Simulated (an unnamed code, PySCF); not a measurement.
# The cost of calculations on C3H6N2

C3H6N2 (SMILES C=NCC=N) has 11 atoms, and is taken here as neutral and with spin multiplicity 1. A run at the CCSD(T)/def2-SVP level (100 basis functions) finished in 8.7 s in the unnamed code, on 2 threads of an Intel Xeon at 2.7 GHz.

Neighbour distances: C–N 1.27 to 1.45 Å, C–C 1.51 Å, N–H 1.04 Å, C–H 1.11 to 1.12 Å. Single points, computed with the unnamed code. Each run used 2 threads of an Intel Xeon at 2.7 GHz.
- MP2 (def2-TZVPP, 239 functions; 5 frozen orbitals): 6.0 s; energy −226.92197 hartree, correlation energy −0.89316 hartree
- CCSD(T) (def2-SVP, 100 functions; 5 frozen orbitals): 8.7 s; energy −226.57513 hartree, correlation energy −0.80572 hartree

No cost ratio is given, since the runs differ in settings.

Another geometry was used too. Neighbour distances: C–N 1.25 to 1.43 Å, C–C 1.51 Å, N–H 1.02 Å, C–H 1.08 to 1.11 Å. NMR calculation, computed with PySCF 2.14.0 (with in-house routines). Settings: pcSseg-1 (115 functions); density fitting; PBE0. Result: mean C shielding 50.2 ppm, mean H shielding 24.66 ppm, HOMO–LUMO gap 6.77 eV.

Neighbour distances: C–N 1.25 to 1.43 Å, C–C 1.51 Å, N–H 1.02 Å, C–H 1.08 to 1.11 Å. Single point, run with the unnamed code. Settings: def2-SVP (100 functions); no search from other starts. r²SCAN-D4 took 1.5 s on 2 threads of an Intel Xeon at 2.7 GHz. Result: energy −227.06583 hartree.

The CCSD(T)/def2-SVP run was launched with `dft run input.yaml --threads 2 --pin off --max-ram 4350MiB --events-out events.jsonl --progress --plain --runs-dir runs`.

Each time is the wall time of a single run on a shared host, where other jobs can slow it. The times of the unnamed code are those of a development build of December 2026. Unless noted, its times include a search for a lower state from other starts. Results belong to these settings; their convergence is not shown here.
